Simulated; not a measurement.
The cost of calculations on Li19

Li19 has 19 atoms, and is taken here with a charge of +1 and with spin multiplicity 1. A run at the CCSD(T)/def2-SVP level (171 basis functions) needed 3.1 min, on 4 threads of an Arm Neoverse V2, building on an earlier run.

Neighbour distances: Li–Li 2.78 to 3.20 Å. Single points, run with an electronic-structure code. Settings: no search from other starts. Each run used 4 threads of an Arm Neoverse V2.

Method   Basis                      Energy (hartree)  Correlation energy (hartree)  HOMO–LUMO gap (eV)  Wall time  Notes
PBE      def2-SVP (171 functions)   −142.29995        –                             0.29                5.5 s      started from an earlier run
r²SCAN   def2-TZVP (266 functions)  −142.72959        –                             0.35                14 s       started from an earlier run
HF       STO-3G (95 functions)      −139.36735        –                             3.89                0.85 s
B3LYP    def2-TZVP (266 functions)  −142.90725        –                             0.95                11 s       started from an earlier run
HSE06    def2-TZVP (266 functions)  −142.47095        –                             0.50                8.5 s      started from an earlier run
PBE0     def2-SVP (171 functions)   −142.36956        –                             1.09                6.5 s      started from an earlier run
MP2      def2-TZVP (266 functions)  −142.30341        −0.90320                      –                   9.5 s      no frozen orbitals; started from an earlier run
CCSD(T)  def2-SVP (171 functions)   −141.72369        −0.45882                      –                   3.1 min    no frozen orbitals; started from an earlier run

No ratio to PBE/def2-SVP is drawn for the higher levels, because of different settings or a start from an earlier run.

The CCSD(T)/def2-SVP run was launched with:
    dft run in.yaml --threads 4 --pin off --events-out ev --progress --plain --max-ram 4787MiB

Times are wall-clock times, each measured once on a host shared with other jobs, which makes it rough. The times of the program are those of a development build of December 2026. Results belong to these settings; their convergence is not shown here.
